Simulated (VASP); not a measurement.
# NiP at 2 levels of theory: results, times and hardware

The system is a crystal of composition NiP. A run at the HSE06 level (2 atoms, 4×4×4 k mesh) needed 3.3 min in VASP, with 1 MPI rank on an Intel Xeon Platinum 8375C (Ice Lake). Every run below took under five minutes.

Cell: 2 atoms, space group Fm-3m, edges of 3.317 Å, angles of 60°, 12.90 Å³ per atom. Single point with populations, run with VASP 6.6.1. Settings: plane waves to 600 eV with PAW (Ni, P); an 8×8×8 k mesh; spin-polarised. PBE+U (U = 2.51 eV on Ni) took 34 s with 1 MPI rank on an Intel Xeon Platinum 8259CL (Cascade Lake). Result: no gap, pressure −2.7 GPa.

Another cell: 2 atoms, space group Fm-3m, edges of 3.429 Å, angles of 60°, 14.25 Å³ per atom. Single point, computed with VASP 6.6.1. Settings: plane waves to 520 eV with PAW (Ni, P); a 4×4×4 k mesh; no spin polarisation. HSE06 took 3.3 min with 1 MPI rank on an Intel Xeon Platinum 8375C (Ice Lake). Result: no gap, pressure −15.6 GPa.

The time of HSE06 includes a first step with PBE, which took 4.6 s.

Each step of the HSE06 run was launched with `mpirun -np 1 vasp_std > vasp.out`.

Times are wall-clock times, each measured once on a host shared with other jobs, which makes it rough. The 4×4×4 mesh is coarse, and a denser one would cost more. Some runs may not have reached the lowest state. Results belong to these settings; their convergence is not shown here.
